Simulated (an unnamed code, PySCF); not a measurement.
# Timings for C6H7F2O: r²SCAN, CCSD(T) and more

C6H7F2O (SMILES [O+]#CCC1(F)CCC1F) has 16 atoms, and is taken here with a charge of +1 and with spin multiplicity 1. A run at the CCSD(T)/def2-SVP level (161 basis functions) took 61 s in the unnamed code, on 4 threads of an Arm Neoverse V2.

Neighbour distances: C–F 1.36 to 1.39 Å, C–O 1.12 Å, C–C 1.44 to 1.56 Å, C–H 1.10 to 1.11 Å. Single points, computed with the unnamed code. Each run used 4 threads of an Arm Neoverse V2.

| Method | Basis | Energy (hartree) | Correlation energy (hartree) | Wall time | Notes |
| --- | --- | --- | --- | --- | --- |
| MP2 | def2-TZVPP (377 functions) | −506.60038 | −1.67721 | 13 s | 9 frozen orbitals |
| CCSD(T) | def2-SVP (161 functions) | −505.76057 | −1.43743 | 61 s | 9 frozen orbitals |

No cost ratio is given, since the runs differ in settings.

Another geometry was used too. Neighbour distances: C–F 1.35 to 1.38 Å, C–O 1.12 Å, C–C 1.39 to 1.57 Å, C–H 1.09 to 1.11 Å. TDDFT calculation with polarisability, computed with PySCF 2.14.0 (with in-house routines). Settings: def2-SVPD (245 functions); density fitting; PBE0 (6 singlets and 2 triplets). Result: lowest singlet excitation 4.91 eV, HOMO–LUMO gap 6.14 eV.

Another geometry was used too. Neighbour distances: C–F 1.36 to 1.37 Å, C–O 1.12 Å, C–C 1.39 to 1.58 Å, C–H 1.09 to 1.10 Å. Single point, computed with the unnamed code. Settings: def2-SVP (161 functions); no search from other starts. r²SCAN-D4 took 2.3 s on 4 threads of an Arm Neoverse V2. Result: energy −506.78755 hartree.

The CCSD(T)/def2-SVP run was launched with `dft run input.yaml --threads 4 --pin off --max-ram 7830MiB --events-out events.jsonl --progress --plain --runs-dir runs`.

Times are wall-clock times, each measured once on a shared host, where other jobs can slow it. The unnamed code was a development build of December 2026, and later builds may differ in speed. Unless noted, its times include a search for a lower state from other starts. The results hold for the settings shown, and need not be converged.
